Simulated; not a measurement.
# How long does B3LYP take for C2H7Ga?

C2H7Ga has 10 atoms, and is taken here as neutral and with spin multiplicity 1. A geometry optimisation at the B3LYP-D4/def2-SVP level (95 basis functions) took 11 s, on 2 threads of an Arm Neoverse V1.

Neighbour distances at the start: C–C 1.53 Å, Ga–H 1.69 Å, C–H 1.10 to 1.11 Å. No bond of normal length joins GaH and C2H6, which come within 2.66 Å. Geometry optimisation, run with an electronic-structure code. Settings: def2-SVP (95 functions). B3LYP-D4 took 11 s on 2 threads of an Arm Neoverse V1. Result: energy −2005.00517 hartree, dipole 0.57 D.

Neighbour distances at the start: C–C 1.53 Å, Ga–H 1.70 Å, C–H 1.11 Å. No bond of normal length joins GaH and C2H6, which come within 2.53 Å. Geometry optimisation, computed with an electronic-structure code. Settings: def2-SVP (95 functions). PBE took 9.6 s on 2 threads of an Intel Xeon Platinum 8488C (Sapphire Rapids). Result: energy −2004.51632 hartree, dipole 0.58 D.

The B3LYP-D4 run was launched with `dft run input.yaml --threads 2 --pin off --max-ram 3072MiB --backend cpu --events-out ev --progress --plain --runs-dir out`.

Times are wall-clock times, each measured once on a host shared with other jobs, which makes it rough. The program was a development build of December 2026, and later builds may differ in speed. Unless noted, its times include a search for a lower state from other starts. The results hold for the settings shown, and need not be converged.
